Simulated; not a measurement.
What HF and r²SCAN cost for NaInNH2I

NaInNH2I has 6 atoms, and is taken here as neutral and with spin multiplicity 1. A run at the r²SCAN-D4/def2-SVP level (91 basis functions) finished in 6.3 s, on 1 thread of an Intel Xeon at 2.5 GHz (Skylake/Cascade Lake).

Neighbour distances include: In–I 3.08 Å, Na–I 2.92 Å, Na–In 3.05 Å, In–N 2.10 Å. Single points, computed with an electronic-structure code. Each run used 1 thread of an Intel Xeon at 2.5 GHz (Skylake/Cascade Lake).

Method     Basis                    Energy (hartree)  Wall time  Notes
r²SCAN-D4  def2-SVP (91 functions)  −706.21192        6.3 s      no search from other starts; core potential
HF         STO-3G (70 functions)    −12748.41219      4.8 s

No ratio is drawn from the two times, since the runs differ in settings.

The r²SCAN-D4/def2-SVP run was launched with:
    dft run input.yaml --threads 1 --pin off --max-ram 2610MiB --events-out events.jsonl --progress --plain --runs-dir runs

Each time is the wall time of a single run on a shared host, where other jobs can slow it. The times of the program are those of a development build of December 2026. Unless noted, its times include a search for a lower state from other starts. Results belong to these settings; their convergence is not shown here.
